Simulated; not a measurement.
# What HF and r²SCAN cost for C2NaS2

C2NaS2 (SMILES [Na][C]#CS[S]) has 5 atoms, and is taken here as neutral and with spin multiplicity 2. A run at the r²SCAN-D4/def2-SVP level (79 basis functions) needed 12 s, on 1 thread of an Intel Xeon at 2.5 GHz (Skylake/Cascade Lake). Every run below took under a minute.

Neighbour distances: S–S 1.96 Å, C–S 1.71 Å, Na–C 2.17 Å, C–C 1.22 Å. Single points, computed with an electronic-structure code. Settings: unrestricted. Hardware for each run: 1 thread of an Intel Xeon at 2.5 GHz (Skylake/Cascade Lake).

| Method | Basis | Energy (hartree) | Wall time | Notes |
| --- | --- | --- | --- | --- |
| r²SCAN-D4 | def2-SVP (79 functions) | −1034.30808 | 12 s | no search from other starts |
| HF | STO-3G (37 functions) | −1020.90975 | 6.0 s |  |

No cost ratio is given, since the runs differ in settings. A busy host probably lengthened the run of HF/STO-3G.

The r²SCAN-D4/def2-SVP run was launched with `dft run input.yaml --threads 1 --pin off --max-ram 2610MiB --events-out events.jsonl --progress --plain --runs-dir runs`.

Each time is the wall time of a single run on a host shared with other jobs, which makes it rough. The times of the program are those of a development build of December 2026. Unless noted, its times include a search for a lower state from other starts. Results belong to these settings; their convergence is not shown here.
